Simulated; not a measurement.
# Timings for KBaCl3: PBE, HSE06 and more

The system is a crystal of composition KBaCl3. A run at the HSE06 level (5 atoms, 4×4×4 k mesh) needed 1.9 min, on 2 threads of an AMD EPYC 9R14 (Zen 4). Every run below took under five minutes.

Cell: 5 atoms, space group Pm-3m, edges of 5.972 Å, angles of 90°, 42.60 Å³ per atom. Single points with forces, stress and bands on a path, run with an electronic-structure code. Settings: a 4×4×4 k mesh; no spin polarisation. Each run used 2 threads of an AMD EPYC 9R14 (Zen 4).

| Method | Basis | Gap (eV) | Pressure (GPa) | Wall time | Notes |
| --- | --- | --- | --- | --- | --- |
| PBE | PAW, 420 eV | 4.21 | 0.2 | 1.7 s | also fields on a grid |
| r²SCAN | PAW, 500 eV | 4.93 | 0.0 | 3.9 s |  |
| HSE06 | PAW, 420 eV | 5.44 | 0.1 | 1.9 min | also fields on a grid |

No ratio to PBE is drawn for r²SCAN or HSE06, since the runs differ in settings. The gap is 1.23 eV wider with HSE06 than with PBE.

The HSE06 run was launched with `dft run input.yaml --threads 2 --pin off --max-ram 2211MiB --backend cpu --events-out ev --progress --plain --runs-dir out`.

Times are wall-clock times, each measured once on a host shared with other jobs, which makes it rough. The times of the program are those of a development build of December 2026. Gaps are read on the k mesh, which can miss the band edges. The results hold for the settings shown, and need not be converged.
